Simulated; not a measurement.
# What PBE and B3LYP cost for C22H12

C22H12 has 34 atoms, and is taken here with a charge of +2 and with spin multiplicity 1. A run at the B3LYP/def2-TZVP level (754 basis functions) finished in 36 s, on 8 threads of an Intel Xeon Platinum 8375C (Ice Lake).

Neighbour distances: C–C 1.36 to 1.45 Å, C–H 1.09 Å. Single points, run with an electronic-structure code. Settings: def2-TZVP (754 functions). Each run used 8 threads of an Intel Xeon Platinum 8375C (Ice Lake).
- PBE: 24 s; energy −844.22583 hartree
- HF: 3.9 min; energy −839.84790 hartree
- B3LYP: 36 s; energy −845.29481 hartree
- PBE0: 43 s; energy −844.28661 hartree
- ωB97X-V: 4.7 min; energy −845.04128 hartree

At the same numerical settings on the same kind of machine, PBE0 took about 1.7 times as long as PBE.

The B3LYP run was launched with `dft run input.yaml --threads 8 --pin off --max-ram 20480MiB --backend cpu --events-out ev --progress --plain --runs-dir out`.

Each time is the wall time of a single run on a shared host, where other jobs can slow it. The program was a development build of December 2026, and later builds may differ in speed. Unless noted, its times include a search for a lower state from other starts. The results hold for the settings shown, and need not be converged.
